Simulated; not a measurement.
# The cost of calculations on C2H5NS

C2H5NS (SMILES NC=CS) has 9 atoms, and is taken here as neutral and with spin multiplicity 1. A run at the CCSD(T)/def2-TZVPP level (205 basis functions) finished in 80 s, on 2 threads of an Arm Neoverse V1. Every run below took under five minutes.

Neighbour distances include: C–S 1.76 Å, C–N 1.36 Å, C–C 1.34 Å, S–H 1.35 Å. Single points, run with an electronic-structure code. Each run used 2 threads of an Arm Neoverse V1.

| Method | Basis | Energy (hartree) | Correlation energy (hartree) | HOMO–LUMO gap (eV) | Dipole (D) | Wall time | Notes |
| --- | --- | --- | --- | --- | --- | --- | --- |
| LDA | def2-TZVPP (205 functions) | −529.65883 | – | 4.40 | – | 1.4 s |  |
| revPBE-D4 | def2-TZVPP (205 functions) | −532.12393 | – | 4.45 | – | 2.3 s |  |
| B97M-V | def2-TZVPP (205 functions) | −532.10237 | – | 4.92 | – | 11 s |  |
| r²SCAN-D4 | def2-TZVPP (205 functions) | −532.10698 | – | 4.86 | 2.46 | 5.5 s | also forces |
| HSE06-D4 | def2-TZVPP (205 functions) | −531.90395 | – | 5.72 | – | 3.4 s |  |
| PBE0-D4 | def2-TZVPP (205 functions) | −531.91921 | – | 6.50 | – | 3.2 s |  |
| ωB97X-V | def2-TZVPP (205 functions) | −532.10838 | – | 10.93 | – | 8.5 s |  |
| B2PLYP | def2-TZVPP (205 functions) | −531.96778 | – | – | – | 6.0 s | 8 frozen orbitals |
| MP2 | def2-QZVPP (391 functions) | −531.45523 | −0.76783 | – | – | 22 s | 8 frozen orbitals |
| RPA@PBE | def2-TZVPP (205 functions) | −531.79881 | −1.17331 | – | – | 6.0 s | 8 frozen orbitals |
| CCSD(T) | def2-TZVPP (205 functions) | −531.45612 | −0.78635 | – | – | 80 s | 8 frozen orbitals |

With matching settings and hardware, B2PLYP/def2-TZVPP took about 4.1 times as long as LDA/def2-TZVPP, RPA@PBE/def2-TZVPP about 4.1 times and CCSD(T)/def2-TZVPP about 55 times. No ratio to LDA/def2-TZVPP is drawn for r²SCAN-D4/def2-TZVPP or MP2/def2-QZVPP, since the runs differ in settings.

The CCSD(T)/def2-TZVPP run was launched with `dft run in.yaml --threads 2 --pin off --events-out ev --progress --plain --max-ram 4352MiB`.

Each time is the wall time of a single run on a host shared with other jobs, which makes it rough. The times of the program are those of a development build of December 2026. Unless noted, its times include a search for a lower state from other starts. Results belong to these settings; their convergence is not shown here.
